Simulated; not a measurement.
# What PBE and r²SCAN cost for In5Sb

The system is a crystal of composition In5Sb. A run at the r²SCAN level (6 atoms, 6×6×8 k mesh) finished in 3.6 min, on 1 thread of an Intel Xeon at 2.7 GHz. Every run below took under five minutes.

Cell: 6 atoms, space group P-62m, edges of 5.890, 5.890 and 5.557 Å, angles of 90°, 90° and 120°, 27.83 Å³ per atom. Single points with forces, stress, bands on a path, DOS, Bader charges, populations and fields on a grid, run with an electronic-structure code. Settings: a 6×6×8 k mesh; no spin polarisation. Each run used 1 thread of an Intel Xeon at 2.7 GHz.
- PBE (plane waves to 420 eV with PAW): 3.0 min; no gap, pressure 0.0 GPa, largest force 0.001 eV/Å
- r²SCAN (plane waves to 500 eV with PAW): 3.6 min; no gap, pressure −1.4 GPa, largest force 0.008 eV/Å

No cost ratio is given, since the runs differ in settings.

The r²SCAN run was launched with `dft run input.yaml --threads 1 --pin off --max-ram 2560MiB --backend cpu --events-out ev --progress --plain --runs-dir out`.

Each time is the wall time of a single run on a shared host, where other jobs can slow it. The times of the program are those of a development build of December 2026. Results belong to these settings; their convergence is not shown here.
